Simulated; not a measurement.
# CH3NNa: results and run times by method

CH3NNa (SMILES [NH][CH2][Na]) has 6 atoms, and is taken here as neutral and with spin multiplicity 2. A geometry optimisation at the PBE0-D4/def2-TZVP level (112 basis functions) finished in 1.8 min, on 2 threads of an Intel Xeon Platinum 8175M (Skylake).

Neighbour distances at the start: Na–C 2.99 Å, C–N 1.30 Å, N–H 1.02 Å, C–H 1.08 to 1.09 Å. Geometry optimisations, run with an electronic-structure code. Settings: unrestricted.

| Method | Basis | Energy (hartree) | Dipole (D) | Wall time | Hardware |
| --- | --- | --- | --- | --- | --- |
| HF | def2-SVP (58 functions) | −255.76476 | 6.68 | 17 s | 1 thread, Arm Neoverse V1 |
| B3LYP-D4 | def2-SVP (58 functions) | −256.80723 | 5.01 | 2.0 min | 1 thread, Intel Xeon at 2.5 GHz (Skylake/Cascade Lake) |
| PBE0-D4 | def2-TZVP (112 functions) | −256.73760 | 5.36 | 1.8 min | 2 threads, Intel Xeon Platinum 8175M (Skylake) |

No ratio to HF/def2-SVP is drawn for B3LYP-D4/def2-SVP or PBE0-D4/def2-TZVP, since the runs differ in hardware and settings.

The PBE0-D4/def2-TZVP run was launched with `dft run in.yaml --threads 2 --pin off --events-out ev --progress --plain --max-ram 4352MiB`.

Times are wall-clock times, each measured once on a host shared with other jobs, which makes it rough. The program was a development build of December 2026, and later builds may differ in speed. Unless noted, its times include a search for a lower state from other starts. Results belong to these settings; their convergence is not shown here.
